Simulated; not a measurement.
C6H14Cl3NSi at 8 levels of theory: results, times and hardware

C6H14Cl3NSi has 25 atoms, and is taken here as neutral and with spin multiplicity 1. A run at the CCSD(T)/def2-SVP level (240 basis functions) finished in 15 s, on one NVIDIA H100 GPU and 2 threads of an AMD EPYC 7R13 (Zen 3), building on an earlier run. Every run below took under a minute.

Neighbour distances include: Si–Cl 2.06 to 2.07 Å, Si–N 1.70 Å, C–N 1.48 Å, C–C 1.53 Å. Single points, run with an electronic-structure code. Settings: no search from other starts. Hardware for each run: one NVIDIA H100 GPU and 2 threads of an AMD EPYC 7R13 (Zen 3).

Method     Basis                      Energy (hartree)  Correlation energy (hartree)  HOMO–LUMO gap (eV)  Dipole (D)  Wall time  Notes
PBE-D4     def2-SVP (240 functions)   −1960.27699       –                             5.08                –           4.6 s      started from an earlier run
r²SCAN-D4  def2-TZVP (449 functions)  −1961.98420       –                             5.42                3.07        7.5 s      density fitting; started from an earlier run; also forces
HF         6-31G (143 functions)      −1957.08125       –                             13.66               –           3.4 s
B3LYP-D4   6-31G (143 functions)      −1961.93572       –                             6.00                –           7.5 s
PBE0-D4    def2-SVP (240 functions)   −1960.47604       –                             7.51                –           7.5 s      started from an earlier run
MP2        def2-TZVP (449 functions)  −1959.48511       −1.90536                      –                   –           6.0 s      27 frozen orbitals; started from an earlier run
RPA@PBE    def2-TZVP (449 functions)  −1960.58851       −3.12965                      –                   –           8.5 s      27 frozen orbitals; started from an earlier run
CCSD(T)    def2-SVP (240 functions)   −1958.39165       −1.69868                      –                   –           15 s       27 frozen orbitals; started from an earlier run

No ratio to PBE-D4/def2-SVP is drawn for the higher levels, because of different settings or a start from an earlier run.

The CCSD(T)/def2-SVP run was launched with:
    dft run in.yaml --threads 2 --pin off --events-out ev --progress --plain --max-ram 32768MiB --backend cuda --devices 0, --max-vram 18GiB

Each time is the wall time of a single run on a shared host, where other jobs can slow it. Other jobs may have used the GPU too. The program was a development build of December 2026, and later builds may differ in speed. The results hold for the settings shown, and need not be converged.
